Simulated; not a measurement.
# C4H8BF2N: results and run times by method

C4H8BF2N (SMILES CCC(C=N)B(F)F) has 16 atoms, and is taken here as neutral and with spin multiplicity 1. A run at the CCSD(T)/def2-SVP level (152 basis functions) needed 42 s, on 4 threads of an Arm Neoverse V2. Every run below took under a minute.

Neighbour distances include: B–F 1.33 Å, C–N 1.28 Å, C–C 1.52 to 1.54 Å, B–C 1.58 Å. Single points, run with an electronic-structure code. Hardware for each run: 4 threads of an Arm Neoverse V2.
- MP2 (def2-TZVPP, 360 functions; 8 frozen orbitals): 8.7 s; energy −435.90575 hartree, correlation energy −1.47047 hartree
- CCSD(T) (def2-SVP, 152 functions; 8 frozen orbitals): 42 s; energy −435.18946 hartree, correlation energy −1.26645 hartree

No ratio is drawn from the two times, since the runs differ in settings.

Another geometry was used too. Neighbour distances include: B–F 1.32 Å, C–N 1.25 Å, C–C 1.52 to 1.54 Å, B–C 1.59 Å. Single point, computed with an electronic-structure code. Settings: def2-SVP (152 functions); no search from other starts. r²SCAN-D4 took 1.7 s on 4 threads of an Arm Neoverse V2. Result: energy −436.08294 hartree.

The CCSD(T)/def2-SVP run was launched with `dft run input.yaml --threads 4 --pin off --max-ram 7830MiB --events-out events.jsonl --progress --plain --runs-dir runs`.

Times are wall-clock times, each measured once on a host shared with other jobs, which makes it rough. The times of the program are those of a development build of December 2026. Unless noted, its times include a search for a lower state from other starts. The results hold for the settings shown, and need not be converged.
